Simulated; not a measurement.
# The cost of calculations on Ti3Bi2P6O24

The system is a periodic cell of composition Ti3Bi2P6O24. A run at the r²SCAN level (35 atoms, 3×3×3 k mesh) took 4.5 min, on 1 thread of an Arm Neoverse V1. Every run below took under five minutes.

Cell: 35 atoms, space group R3, edges of 8.872 Å, angles of 59.2°, 13.84 Å³ per atom. Single points with forces, stress, populations and field gradients, computed with an electronic-structure code. Settings: a 3×3×3 k mesh; no spin polarisation. Hardware for each run: 1 thread of an Arm Neoverse V1.

| Method | Basis | Gap (eV) | Pressure (GPa) | Largest force (eV/Å) | Wall time | Notes |
| --- | --- | --- | --- | --- | --- | --- |
| PBE | PAW, 420 eV | 2.42 | 0.5 | 0.352 | 2.4 min | also fields on a grid |
| r²SCAN | PAW, 500 eV | 2.72 | −4.6 | 0.656 | 4.5 min |  |

No cost ratio is given, since the runs differ in settings.

The r²SCAN run was launched with `dft run input.yaml --threads 1 --pin off --max-ram 2560MiB --backend cpu --events-out ev --progress --plain --runs-dir out`.

Each time is the wall time of a single run on a shared host, where other jobs can slow it. The program was a development build of December 2026, and later builds may differ in speed. Gaps are read on the k mesh, which can miss the band edges. The results hold for the settings shown, and need not be converged.
